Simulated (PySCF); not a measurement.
# C13H11N3: results and run times by method

C13H11N3 (SMILES Nc1ccccc1-c1nc2ccccc2[nH]1) has 27 atoms, and is taken here as neutral and with spin multiplicity 1. An NMR calculation at the B3LYP/pcSseg-1 level (327 basis functions) took 7.6 min in PySCF, on 1 thread of an Intel Xeon Platinum 8259CL (Cascade Lake).

Neighbour distances: C–N 1.32 to 1.37 Å, C–C 1.37 to 1.45 Å, N–H 1.00 to 1.02 Å, C–H 1.08 Å. NMR calculations, run with PySCF 2.14.0 (with in-house routines). Settings: pcSseg-1 (327 functions); density fitting. Each run used 1 thread of an Intel Xeon Platinum 8259CL (Cascade Lake).

| Method | Mean C shielding (ppm) | Mean H shielding (ppm) | HOMO–LUMO gap (eV) | Wall time |
| --- | --- | --- | --- | --- |
| PBE | 54.4 | 24.12 | 2.77 | 10 min |
| B3LYP | 50.3 | 24.31 | 4.09 | 7.6 min |
| PBE0 | 56.1 | 24.06 | 4.43 | 8.0 min |

No ratio to PBE is drawn for B3LYP or PBE0, because of possibly different loads on the hosts. A busy host probably lengthened the runs of PBE, B3LYP and PBE0.

Each time is the wall time of a single run on a shared host, where other jobs can slow it. Results belong to these settings; their convergence is not shown here.
